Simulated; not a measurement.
# What PBE0 and CCSD(T) cost for ZnSi2ClF2

ZnSi2ClF2 has 6 atoms, and is taken here with a charge of +1 and with spin multiplicity 1. A run at the CCSD(T)/def2-SVP level (113 basis functions) needed 17 s, on 2 threads of an Intel Xeon Platinum 8259CL (Cascade Lake). Every run below took under a minute.

Neighbour distances include: Zn–Cl 2.70 Å, Zn–Si 2.43 Å, Si–Cl 2.13 Å, Si–Si 2.52 Å. Single points, computed with an electronic-structure code. Hardware for each run: 2 threads of an Intel Xeon Platinum 8259CL (Cascade Lake).

| Method | Basis | Energy (hartree) | Correlation energy (hartree) | HOMO–LUMO gap (eV) | Wall time | Notes |
| --- | --- | --- | --- | --- | --- | --- |
| PBE0 | def2-SVPD (155 functions) | −3016.57976 | – | 3.48 | 6.9 s | also forces |
| MP2 | def2-TZVPP (252 functions) | −3015.74295 | −1.69684 | – | 12 s | 22 frozen orbitals |
| CCSD(T) | def2-SVP (113 functions) | −3014.22143 | −1.05169 | – | 17 s | 22 frozen orbitals |

No ratio to PBE0/def2-SVPD is drawn for MP2/def2-TZVPP or CCSD(T)/def2-SVP, since the runs differ in settings.

The CCSD(T)/def2-SVP run was launched with `dft run input.yaml --threads 2 --pin off --max-ram 4350MiB --events-out events.jsonl --progress --plain --runs-dir runs`.

Times are wall-clock times, each measured once on a host shared with other jobs, which makes it rough. The program was a development build of December 2026, and later builds may differ in speed. Unless noted, its times include a search for a lower state from other starts. The results hold for the settings shown, and need not be converged.
